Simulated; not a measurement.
# The cost of calculations on ZrNH2

ZrNH2 has 4 atoms, and is taken here as neutral and with spin multiplicity 6, which need not be its ground state. A run at the CCSDT(Q)/def2-TZVPP level (115 basis functions) finished in 56 s, on one NVIDIA H100 GPU and 2 threads of an AMD EPYC 7R13 (Zen 3).

Neighbour distances: Zr–N 2.52 Å, N–H 1.02 Å. Single points, computed with an electronic-structure code. Settings: def2-TZVPP (115 functions); unrestricted; core potential.

| Method | Energy (hartree) | Correlation energy (hartree) | Wall time | Hardware | Notes |
| --- | --- | --- | --- | --- | --- |
| PBE | −102.75079 | – | 7.5 s | 1 × NVIDIA H100 + 2 threads, AMD EPYC 7R13 (Zen 3) |  |
| B97M-V | −102.81403 | – | 12 s | 1 × NVIDIA H100 + 2 threads, AMD EPYC 7R13 (Zen 3) |  |
| r²SCAN | −102.81161 | – | 14 s | 1 × NVIDIA H100 + 2 threads, AMD EPYC 7R13 (Zen 3) |  |
| HF | −102.04205 | – | 24 s | 1 thread, AMD EPYC 7R13 (Zen 3) |  |
| B3LYP | −102.82793 | – | 4.9 s | 1 × NVIDIA H100 + 2 threads, AMD EPYC 7R13 (Zen 3) |  |
| PBE0 | −102.73788 | – | 2.5 s | 1 × NVIDIA H100 + 2 threads, AMD EPYC 7R13 (Zen 3) |  |
| ωB97M-V | −102.69069 | – | 23 s | 1 × NVIDIA H100 + 2 threads, AMD EPYC 7R13 (Zen 3) |  |
| B2PLYP | −102.60097 | – | 11 s | 1 × NVIDIA H100 + 2 threads, AMD EPYC 7R13 (Zen 3) | 5 frozen orbitals |
| RPA@PBE | −102.46784 | −0.44668 | 6.5 s | 1 × NVIDIA H100 + 2 threads, AMD EPYC 7R13 (Zen 3) | 5 frozen orbitals |
| CCSD(T) | −102.29340 | −0.25135 | 17 s | 1 × NVIDIA H100 + 2 threads, AMD EPYC 7R13 (Zen 3) | 5 frozen orbitals |
| CCSDT(Q) | −102.29459 | −0.25253 | 56 s | 1 × NVIDIA H100 + 2 threads, AMD EPYC 7R13 (Zen 3) | 5 frozen orbitals |

No ratio to PBE is drawn for the higher levels, because of searches for a lower state. CCSDT(Q) lies 1.19 millihartree below CCSD(T).

The CCSDT(Q) run was launched with `dft run in.yaml --threads 2 --pin off --events-out ev --progress --plain --max-ram 15360MiB --backend cuda --devices 0, --max-vram 18GiB`.

Each time is the wall time of a single run on a host shared with other jobs, which makes it rough. Other jobs may have used the GPU too. The program was a development build of December 2026, and later builds may differ in speed. Unless noted, its times include a search for a lower state from other starts. Results belong to these settings; their convergence is not shown here.
